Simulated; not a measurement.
# How long does CCSD(T) take for Li3Se?

Li3Se has 4 atoms, and is taken here with a charge of +1 and with spin multiplicity 5, which need not be its ground state. A run at the CCSD(T)/def2-TZVPP level (105 basis functions) took 11 s, on 4 threads of an Arm Neoverse V2, building on an earlier run. Every run below took under a minute.

Neighbour distances: Li–Se 2.71 Å. No bond of normal length joins Li, LiSe and Li, which come within 3.32 Å. Single points, run with an electronic-structure code. Settings: unrestricted. Hardware for each run: 4 threads of an Arm Neoverse V2.

| Method | Basis | Energy (hartree) | Correlation energy (hartree) | Wall time | Notes |
| --- | --- | --- | --- | --- | --- |
| LDA | def2-TZVP (90 functions) | −2419.96603 | – | 0.45 s | no search from other starts; started from an earlier run |
| PBE-D4 | def2-TZVP (90 functions) | −2423.39466 | – | 0.90 s | no search from other starts; started from an earlier run |
| B97M-V | def2-TZVP (90 functions) | −2423.44576 | – | 5.5 s | no search from other starts; started from an earlier run |
| r²SCAN-D4 | def2-TZVP (90 functions) | −2423.80152 | – | 2.4 s | no search from other starts; started from an earlier run |
| HF | STO-3G (33 functions) | −2395.44167 | – | 0.10 s | no search from other starts |
| B3LYP-D4 | def2-TZVP (90 functions) | −2423.88489 | – | 1.2 s | no search from other starts; started from an earlier run |
| BHLYP-D4 | def2-TZVP (90 functions) | −2423.82193 | – | 1.4 s | no search from other starts; started from an earlier run |
| PBE0-D4 | def2-TZVP (90 functions) | −2423.48996 | – | 2.3 s | started from an earlier run |
| PBE-QIDH | def2-TZVP (90 functions) | −2423.18177 | – | 1.7 s | 9 frozen orbitals; no search from other starts; started from an earlier run |
| MP2 | def2-TZVP (90 functions) | −2422.31458 | −0.30756 | 0.45 s | 9 frozen orbitals; no search from other starts; started from an earlier run |
| RPA@PBE | def2-TZVP (90 functions) | −2422.55123 | −0.56605 | 1.1 s | 9 frozen orbitals; no search from other starts; started from an earlier run |
| CCSD(T) | def2-TZVPP (105 functions) | −2422.35077 | −0.34123 | 11 s | 9 frozen orbitals; no search from other starts; started from an earlier run |

No ratio to PBE-D4/def2-TZVP is drawn for the higher levels, because of different settings or a start from an earlier run.

The CCSD(T)/def2-TZVPP run was launched with `dft run in.yaml --threads 4 --pin off --events-out ev --progress --plain --max-ram 3916MiB`.

Each time is the wall time of a single run on a host shared with other jobs, which makes it rough. The times of the program are those of a development build of December 2026. Unless noted, its times include a search for a lower state from other starts. The results hold for the settings shown, and need not be converged.
